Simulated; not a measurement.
# How long does CCSD(T) take for BSi2H2Cl?

BSi2H2Cl has 6 atoms, and is taken here as neutral and with spin multiplicity 1. A run at the CCSD(T)/def2-TZVPP level (185 basis functions) needed 33 s, on 2 threads of an Arm Neoverse V1. Every run below took under a minute.

Neighbour distances include: Si–Si 2.12 Å, B–Cl 1.74 Å, B–Si 1.96 Å, Si–H 1.67 to 1.70 Å. Single points, computed with an electronic-structure code. Settings: def2-TZVPP (185 functions). Each run used 2 threads of an Arm Neoverse V1.
- PBE-D4: 2.3 s; energy −1064.70137 hartree
- r²SCAN-D4: 4.6 s; energy −1065.11299 hartree
- B3LYP-D4: 3.0 s; energy −1065.28014 hartree
- PBE0-D4: 3.3 s; energy −1064.78680 hartree, HOMO–LUMO gap 3.31 eV
- ωB97M-V: 11 s; energy −1065.13174 hartree
- CCSD(T) (16 frozen orbitals): 33 s; energy −1063.75679 hartree, correlation energy −0.58998 hartree

At the same numerical settings on the same kind of machine, r²SCAN-D4 took about 2.0 times as long as PBE-D4, ωB97M-V about 4.7 times and CCSD(T) about 15 times.

The CCSD(T) run was launched with `dft run in.yaml --threads 2 --pin off --events-out ev --progress --plain --max-ram 4352MiB`.

Times are wall-clock times, each measured once on a host shared with other jobs, which makes it rough. The times of the program are those of a development build of December 2026. Unless noted, its times include a search for a lower state from other starts. Results belong to these settings; their convergence is not shown here.
